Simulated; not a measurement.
# The cost of calculations on ZrH4SeO3

ZrH4SeO3 has 9 atoms, and is taken here as neutral and with spin multiplicity 3, which need not be its ground state. A run at the PBE0/def2-TZVPD level (253 basis functions) finished in 60 s, on 2 threads of an Arm Neoverse V2. Every run below took under five minutes.

Neighbour distances: Zr–Se 2.62 Å, Zr–O 1.91 Å, Se–H 1.47 Å, O–H 0.96 Å. Single point, run with an electronic-structure code. Settings: def2-TZVPD (253 functions); unrestricted; core potential. PBE0 took 60 s on 2 threads of an Arm Neoverse V2. Result: energy −2676.34173 hartree.

Another geometry was used too. Neighbour distances: Zr–Se 2.51 Å, Zr–O 1.87 Å, Se–H 1.44 Å, O–H 0.96 to 0.97 Å. Single point, run with an electronic-structure code. Settings: def2-SVP (125 functions); unrestricted; no search from other starts; core potential. r²SCAN-D4 took 9.3 s on 2 threads of an Arm Neoverse V2. Result: energy −2676.19169 hartree.

The PBE0/def2-TZVPD run was launched with `dft run input.yaml --threads 2 --pin off --max-ram 5220MiB --events-out events.jsonl --progress --plain --runs-dir runs`.

Each time is the wall time of a single run on a shared host, where other jobs can slow it. The times of the program are those of a development build of December 2026. Unless noted, its times include a search for a lower state from other starts. Results belong to these settings; their convergence is not shown here.
